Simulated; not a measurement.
# CH4BO2 at 3 levels of theory: results, times and hardware

CH4BO2 (SMILES CO[B+]O) has 8 atoms, and is taken here with a charge of +1 and with spin multiplicity 1. A run at the CCSD(T)/def2-TZVP level (148 basis functions) finished in 20 s, on 2 threads of an Arm Neoverse V1.

Neighbour distances: C–O 1.48 Å, B–O 1.24 to 1.27 Å, O–H 0.97 Å, C–H 1.09 Å. Single points, computed with an electronic-structure code. Hardware for each run: 2 threads of an Arm Neoverse V1.
- PBE0 (def2-TZVPD, 190 functions; also forces): 3.3 s; energy −215.43557 hartree, HOMO–LUMO gap 10.23 eV
- CCSD(T) (def2-TZVP, 148 functions; 4 frozen orbitals): 20 s; energy −215.25968 hartree, correlation energy −0.74347 hartree

No ratio is drawn from the two times, since the runs differ in settings.

Another geometry was used too. Neighbour distances: C–O 1.41 Å, B–O 1.21 to 1.24 Å, O–H 0.96 Å, C–H 1.09 Å. Single point, computed with an electronic-structure code. Settings: def2-SVP (76 functions); no search from other starts. r²SCAN-D4 took 1.0 s on 2 threads of an Arm Neoverse V1. Result: energy −215.31189 hartree.

The CCSD(T)/def2-TZVP run was launched with `dft run input.yaml --threads 2 --pin off --max-ram 4350MiB --events-out events.jsonl --progress --plain --runs-dir runs`.

Each time is the wall time of a single run on a host shared with other jobs, which makes it rough. The program was a development build of December 2026, and later builds may differ in speed. Unless noted, its times include a search for a lower state from other starts. Results belong to these settings; their convergence is not shown here.
